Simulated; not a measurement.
# What PBE and PBE0 cost for Ag2Br2

Ag2Br2 has 4 atoms, and is taken here with a charge of +1 and with spin multiplicity 2. A run at the PBE0-D4/def2-TZVP level (176 basis functions) took 9.0 s, on 4 threads of an Arm Neoverse V2, building on an earlier run. Every run below took under a minute.

Neighbour distances: Ag–Ag 2.75 Å, Ag–Br 2.62 Å. Single points, computed with an electronic-structure code. Settings: def2-TZVP (176 functions); unrestricted; no search from other starts; core potential; started from an earlier run. Each one ran with 4 threads of an Arm Neoverse V2.

| Method | Energy (hartree) | Wall time |
| --- | --- | --- |
| PBE-D4 | −5441.36318 | 7.5 s |
| r²SCAN-D4 | −5442.17720 | 12 s |
| PBE0-D4 | −5441.49825 | 9.0 s |

No ratio to PBE-D4 is drawn for r²SCAN-D4 or PBE0-D4, because of a start from an earlier run.

The PBE0-D4 run was launched with `dft run in.yaml --threads 4 --pin off --events-out ev --progress --plain --max-ram 3916MiB`.

Each time is the wall time of a single run on a host shared with other jobs, which makes it rough. The program was a development build of December 2026, and later builds may differ in speed. Results belong to these settings; their convergence is not shown here.
